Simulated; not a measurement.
# AlN2H5F: results and run times by method

AlN2H5F (SMILES [NH2][Al]([NH3+])[F]) has 9 atoms, and is taken here with a charge of +1 and with spin multiplicity 1. A run at the CCSD(T)/def2-TZVP level (160 basis functions) needed 22 s, on 2 threads of an Arm Neoverse V2. Every run below took under a minute.

Neighbour distances: Al–F 1.64 Å, Al–N 1.73 to 1.97 Å, N–H 1.01 to 1.02 Å. Single points, computed with an electronic-structure code. Each run used 2 threads of an Arm Neoverse V2.
- PBE0 (def2-TZVPD, 202 functions; also forces): 4.2 s; energy −454.45396 hartree, HOMO–LUMO gap 6.74 eV
- CCSD(T) (def2-TZVP, 160 functions; 8 frozen orbitals): 22 s; energy −453.98727 hartree, correlation energy −0.78646 hartree

No cost ratio is given, since the runs differ in settings.

Another geometry was used too. Neighbour distances: Al–F 1.63 Å, Al–N 1.75 to 2.00 Å, N–H 1.02 to 1.03 Å. Single point, computed with an electronic-structure code. Settings: def2-SVP (85 functions); no search from other starts. r²SCAN-D4 took 1.1 s on 2 threads of an Arm Neoverse V2. Result: energy −454.30676 hartree.

The CCSD(T)/def2-TZVP run was launched with `dft run input.yaml --threads 2 --pin off --max-ram 4350MiB --events-out events.jsonl --progress --plain --runs-dir runs`.

Times are wall-clock times, each measured once on a shared host, where other jobs can slow it. The program was a development build of December 2026, and later builds may differ in speed. Unless noted, its times include a search for a lower state from other starts. The results hold for the settings shown, and need not be converged.
